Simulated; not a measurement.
# What r²SCAN and CCSD(T) cost for C2H6Ca

C2H6Ca (SMILES [CH3][Ca][CH3]) has 9 atoms, and is taken here as neutral and with spin multiplicity 1. A run at the CCSD(T)/def2-TZVP level (134 basis functions) needed 21 s, on 2 threads of an Arm Neoverse V1. Every run below took under a minute.

Neighbour distances: Ca–C 2.41 Å, C–H 1.10 Å. Single points, run with an electronic-structure code. Each run used 2 threads of an Arm Neoverse V1.

| Method | Basis | Energy (hartree) | Correlation energy (hartree) | HOMO–LUMO gap (eV) | Dipole (D) | Wall time | Notes |
| --- | --- | --- | --- | --- | --- | --- | --- |
| PBE0 | def2-TZVPD (164 functions) | −757.11104 | – | 3.67 | 4.94 | 4.2 s | also forces |
| CCSD(T) | def2-TZVP (134 functions) | −756.60115 | −0.64038 | – | – | 21 s | 7 frozen orbitals |

No cost ratio is given, since the runs differ in settings.

Another geometry was used too. Neighbour distances: Ca–C 2.33 Å, C–H 1.09 to 1.10 Å. Single point, computed with an electronic-structure code. Settings: def2-SVP (82 functions); no search from other starts. r²SCAN-D4 took 1.5 s on 2 threads of an Arm Neoverse V1. Result: energy −757.12347 hartree.

The CCSD(T)/def2-TZVP run was launched with `dft run input.yaml --threads 2 --pin off --max-ram 4350MiB --events-out events.jsonl --progress --plain --runs-dir runs`.

Times are wall-clock times, each measured once on a shared host, where other jobs can slow it. The times of the program are those of a development build of December 2026. Unless noted, its times include a search for a lower state from other starts. Results belong to these settings; their convergence is not shown here.
